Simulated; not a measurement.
# How long does r²SCAN0 take for CH2BNO2?

CH2BNO2 (SMILES O=C1NB1O) has 7 atoms, and is taken here as neutral and with spin multiplicity 3, which need not be its ground state. A run at the r²SCAN0/aug-cc-pVTZ level (276 basis functions) needed 73 s, on 2 threads of an Arm Neoverse V2.

Neighbour distances include: C–O 1.19 Å, C–N 1.41 Å, B–O 1.34 Å, B–N 1.40 Å. Single points, run with an electronic-structure code. Settings: unrestricted. Each one ran with 2 threads of an Arm Neoverse V2.

| Method | Basis | Energy (hartree) | Dipole (D) | Wall time | Notes |
| --- | --- | --- | --- | --- | --- |
| r²SCAN0 | aug-cc-pVTZ (276 functions) | −269.17303 | – | 73 s |  |
| ωB97 | cc-pVDZ (80 functions) | −269.19743 | 3.96 | 6.0 s | also forces |

No cost ratio is given, since the runs differ in settings.

The r²SCAN0/aug-cc-pVTZ run was launched with `dft run in.yaml --threads 2 --pin off --events-out ev --progress --plain --max-ram 4352MiB`.

Times are wall-clock times, each measured once on a host shared with other jobs, which makes it rough. The times of the program are those of a development build of December 2026. Unless noted, its times include a search for a lower state from other starts. Results belong to these settings; their convergence is not shown here.
